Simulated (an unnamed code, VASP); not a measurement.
# The cost of calculations on Hf4C4

The system is a slab of composition Hf4C4. A run at the HSE06 level (8 atoms, 6×6×1 k mesh) needed 2.5 min in the unnamed code, on 4 threads of an Intel Xeon at 2.6 GHz (Ice Lake).

Cell: 8 atoms, edges of 3.258, 3.258 and 22.930 Å, angles of 90°. Single point, computed with the unnamed code. Settings: plane waves to 420 eV with PAW (an earlier set); a 6×6×1 k mesh; no spin polarisation. HSE06 took 2.5 min on 4 threads of an Intel Xeon at 2.6 GHz (Ice Lake). Result: no gap.

Another structure of this composition, at the start: 8 atoms, edges of 3.289, 3.289 and 20.977 Å, angles of 90°. Relaxation of the atoms, run with VASP 6.6.1. Settings: plane waves to 520 eV with PAW (C, Hf_pv); a 12×12×1 k mesh; no spin polarisation; PBE. Result: no gap.

The HSE06 run was launched with `dft run input.yaml --threads 4 --pin off --max-ram 6144MiB --backend cpu --events-out ev --progress --plain --runs-dir out`.

Each time is the wall time of a single run on a host shared with other jobs, which makes it rough. The unnamed code was a development build of December 2026, and later builds may differ in speed. The results hold for the settings shown, and need not be converged.
